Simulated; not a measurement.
# How long does CCSD(T) take for C2H4Na?

C2H4Na (SMILES C=[CH][NaH-]) has 7 atoms, and is taken here with a charge of −1 and with spin multiplicity 1. A run at the CCSD(T)/def2-SVPD level (90 basis functions) finished in 7.5 s, on 1 thread of an Arm Neoverse V1. Every run below took under ten seconds.

Neighbour distances: Na–C 2.42 Å, C–C 1.35 Å, Na–H 2.05 Å, C–H 1.10 to 1.11 Å. Single points, computed with an electronic-structure code. Each run used 1 thread of an Arm Neoverse V1.

| Method | Basis | Energy (hartree) | Correlation energy (hartree) | HOMO–LUMO gap (eV) | Wall time | Notes |
| --- | --- | --- | --- | --- | --- | --- |
| PBE0 | def2-TZVPD (145 functions) | −240.66773 | – | 3.37 | 4.5 s | also forces |
| MP2 | def2-TZVPPD (177 functions) | −240.39520 | −0.53787 | – | 3.6 s | 3 frozen orbitals |
| CCSD(T) | def2-SVPD (90 functions) | −240.08404 | −0.37078 | – | 7.5 s | 3 frozen orbitals |

No ratio to PBE0/def2-TZVPD is drawn for MP2/def2-TZVPPD or CCSD(T)/def2-SVPD, since the runs differ in settings.

The CCSD(T)/def2-SVPD run was launched with `dft run input.yaml --threads 1 --pin off --max-ram 2610MiB --events-out events.jsonl --progress --plain --runs-dir runs`.

Times are wall-clock times, each measured once on a host shared with other jobs, which makes it rough. The times of the program are those of a development build of December 2026. Unless noted, its times include a search for a lower state from other starts. The results hold for the settings shown, and need not be converged.
